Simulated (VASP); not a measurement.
# Be6BO8 at 3 levels of theory: results, times and hardware

The system is a supercell of composition Be6BO8. A run at the r²SCAN level (15 atoms, 2×2×2 shifted k mesh) took 3.1 min in VASP, with 1 MPI rank on an AMD EPYC (Zen 5).

Cell: 15 atoms, edges of 5.386, 4.664 and 4.373 Å, angles of 90°, 7.32 Å³ per atom. Single points with forces, stress and populations, run with VASP 6.6.1. Settings: a 2×2×2 shifted k mesh; spin-polarised. Each one ran with 1 MPI rank on an AMD EPYC (Zen 5).
- PBEsol (plane waves to 520 eV with PAW (B, Be, O)): 51 s; gap 0.27 eV, pressure −7.9 GPa, largest force 3.464 eV/Å, net moment 1.00 μB
- revPBE (plane waves to 520 eV with PAW (B, Be, O)): 45 s; gap 0.31 eV, pressure 0.2 GPa, largest force 3.414 eV/Å, net moment 1.00 μB
- r²SCAN (plane waves to 580 eV with PAW (B, Be, O); also fields on a grid): 3.1 min; gap 0.54 eV, pressure −8.6 GPa, largest force 3.707 eV/Å, net moment 1.00 μB

No ratio to PBEsol is drawn for r²SCAN, since the runs differ in settings. The forces show that the atoms are well away from equilibrium. The time of r²SCAN includes a first step with PBE, which took 53 s.

Each step of the r²SCAN run was launched with `mpirun -np 1 vasp_std > vasp.out`.

Each time is the wall time of a single run on a host shared with other jobs, which makes it rough. Gaps lie between the cell's highest filled and lowest empty level on the k mesh. The 2×2×2 mesh is coarse, and a denser one would cost more. Results belong to these settings; their convergence is not shown here.
